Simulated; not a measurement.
Timings for LuC2: PBE and r²SCAN

The system is a crystal of composition LuC2. A run at the r²SCAN level (3 atoms, 9×9×9 k mesh) finished in 15 s, on 2 threads of an Arm Neoverse V1. Every run below took under a minute.

Cell: 3 atoms, space group Immm, edges of 3.812 Å, angles of 124.4°, 104.4° and 100.7°, 13.47 Å³ per atom. Single points with forces and stress, run with an electronic-structure code. Settings: a 9×9×9 k mesh; no spin polarisation. Hardware for each run: 2 threads of an Arm Neoverse V1.

Method  Basis              Gap (eV)  Pressure (GPa)  Largest force (eV/Å)  Wall time  Notes
PBE     all-electron LAPW  none      −0.1            0.226                 56 s
r²SCAN  PAW, 500 eV        none      −2.4            0.636                 15 s       also bands on a path and band characters

No ratio is drawn from the two times, since the runs differ in settings.

The starting cell is the same as above. Relaxation of cell and atoms, run with an electronic-structure code. Settings: plane waves to 500 eV with PAW; a 9×9×9 k mesh; no spin polarisation. r²SCAN took 33 s on 2 threads of an Arm Neoverse V2. Result: relaxed volume 13.32 Å³/atom, no gap.

The r²SCAN (single point) run was launched with:
    dft run input.yaml --threads 2 --pin off --max-ram 5632MiB --backend cpu --events-out ev --progress --plain --runs-dir out

Each time is the wall time of a single run on a shared host, where other jobs can slow it. The times of the program are those of a development build of December 2026. Results belong to these settings; their convergence is not shown here.
